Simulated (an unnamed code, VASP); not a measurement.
# Si2N: PBE and r²SCAN

The system is a crystal of composition Si2N. A run at the r²SCAN level (6 atoms, 12×12×4 k mesh) needed 6.0 s in the unnamed code, on 1 thread of an AMD EPYC 9R45 (Zen 5).

Starting cell: 3 atoms, space group P-3m1, edges of 2.731, 2.731 and 5.388 Å, angles of 90°, 90° and 120°, 11.60 Å³ per atom. Relaxation of cell and atoms, computed with VASP 6.6.1. Settings: plane waves to 600 eV with PAW (N, Si); an 18×18×10 k mesh; no spin polarisation; PBE with 1 MPI rank on an Intel Xeon Platinum 8488C (Sapphire Rapids). Result: relaxed volume 11.91 Å³/atom, no gap.

A busy host probably lengthened the run of PBE.

Another cell: 6 atoms, space group P-3m1, edges of 2.871, 2.871 and 11.785 Å, angles of 90°, 90° and 120°, 14.02 Å³ per atom. Single point with forces and stress, run with the unnamed code. Settings: plane waves to 500 eV with PAW; a 12×12×4 k mesh; no spin polarisation. r²SCAN took 6.0 s on 1 thread of an AMD EPYC 9R45 (Zen 5). Result: no gap, pressure −3.2 GPa, largest force 0.415 eV/Å.

The r²SCAN run was launched with `dft run input.yaml --threads 1 --pin off --max-ram 2560MiB --backend cpu --events-out ev --progress --plain --runs-dir out`.

Each time is the wall time of a single run on a shared host, where other jobs can slow it. The unnamed code was a development build of December 2026, and later builds may differ in speed. The results hold for the settings shown, and need not be converged.
